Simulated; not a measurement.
# The cost of calculations on In3Ga2

In3Ga2 has 5 atoms, and is taken here with a charge of +1 and with spin multiplicity 3, which need not be its ground state. A run at the PBE0-D4/def2-TZVP level (246 basis functions) took 27 s, on 4 threads of an Arm Neoverse V1.

Neighbour distances: In–In 2.91 Å, In–Ga 2.71 to 2.90 Å, Ga–Ga 2.45 Å. Single points, run with an electronic-structure code. Settings: def2-TZVP (246 functions); unrestricted; no search from other starts; core potential. Each one ran with 4 threads of an Arm Neoverse V1.

| Method | Energy (hartree) | Wall time | Notes |
| --- | --- | --- | --- |
| PBE-D4 | −4419.44543 | 11 s | started from an earlier run |
| r²SCAN-D4 | −4420.17822 | 26 s | started from an earlier run |
| PBE0-D4 | −4419.49220 | 27 s |  |

No ratio to PBE-D4 is drawn for r²SCAN-D4 or PBE0-D4, because of different settings or a start from an earlier run.

The PBE0-D4 run was launched with `dft run in.yaml --threads 4 --pin off --events-out ev --progress --plain --max-ram 4787MiB`.

Times are wall-clock times, each measured once on a shared host, where other jobs can slow it. The program was a development build of December 2026, and later builds may differ in speed. The results hold for the settings shown, and need not be converged.
